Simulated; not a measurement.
Sc5As3: results and run times by method

The system is a crystal of composition Sc5As3. A run at the r²SCAN level (16 atoms, 6×6×6 k mesh) finished in 76 s, on 1 thread of an Intel Xeon 6975P-C (Granite Rapids). Every run below took under five minutes.

Cell: 16 atoms, space group P6_3/mcm, edges of 7.957, 7.957 and 5.695 Å, angles of 90°, 90° and 120°, 19.52 Å³ per atom. Single points with forces and stress, run with an electronic-structure code. Settings: a 6×6×6 k mesh; no spin polarisation. Each one ran with 1 thread of an Intel Xeon 6975P-C (Granite Rapids).

Method  Basis        Gap (eV)  Pressure (GPa)  Largest force (eV/Å)  Wall time  Notes
PBE     PAW, 420 eV  none      0.0             0.002                 2.7 min    also bands on a path, DOS, populations and fields on a grid
r²SCAN  PAW, 500 eV  none      −0.8            0.084                 76 s

No ratio is drawn from the two times, since the runs differ in settings.

The r²SCAN run was launched with:
    dft run input.yaml --threads 1 --pin off --max-ram 2560MiB --backend cpu --events-out ev --progress --plain --runs-dir out

Times are wall-clock times, each measured once on a host shared with other jobs, which makes it rough. The program was a development build of December 2026, and later builds may differ in speed. Results belong to these settings; their convergence is not shown here.
